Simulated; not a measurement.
# Ge3N4: results and run times by method

Ge3N4 has 7 atoms, and is taken here as neutral and with spin multiplicity 1. A run at the CCSD(T)/def2-SVP level (152 basis functions) needed 53 s, on 4 threads of an Arm Neoverse V2, building on an earlier run. Every run below took under a minute.

Neighbour distances: Ge–N 1.87 to 1.91 Å, N–N 1.21 to 1.46 Å. Single points, run with an electronic-structure code. Settings: no search from other starts; started from an earlier run. Each one ran with 4 threads of an Arm Neoverse V2.

| Method | Basis | Energy (hartree) | Correlation energy (hartree) | HOMO–LUMO gap (eV) | Wall time | Notes |
| --- | --- | --- | --- | --- | --- | --- |
| LDA | def2-TZVP (268 functions) | −6438.88521 | – | 0.49 | 2.3 s |  |
| BLYP-D4 | def2-TZVP (268 functions) | −6450.24045 | – | 0.48 | 4.0 s |  |
| r²SCAN-D4 | def2-TZVP (268 functions) | −6449.89860 | – | 0.78 | 8.0 s |  |
| PBE0-D4 | def2-TZVP (268 functions) | −6449.00286 | – | 2.21 | 11 s |  |
| CCSD(T) | def2-SVP (152 functions) | −6444.13228 | −1.36043 | – | 53 s | 31 frozen orbitals |

No ratio to LDA/def2-TZVP is drawn for r²SCAN-D4/def2-TZVP, PBE0-D4/def2-TZVP or CCSD(T)/def2-SVP, because of different settings or a start from an earlier run.

The CCSD(T)/def2-SVP run was launched with `dft run in.yaml --threads 4 --pin off --events-out ev --progress --plain --max-ram 4787MiB`.

Each time is the wall time of a single run on a shared host, where other jobs can slow it. The program was a development build of December 2026, and later builds may differ in speed. Results belong to these settings; their convergence is not shown here.
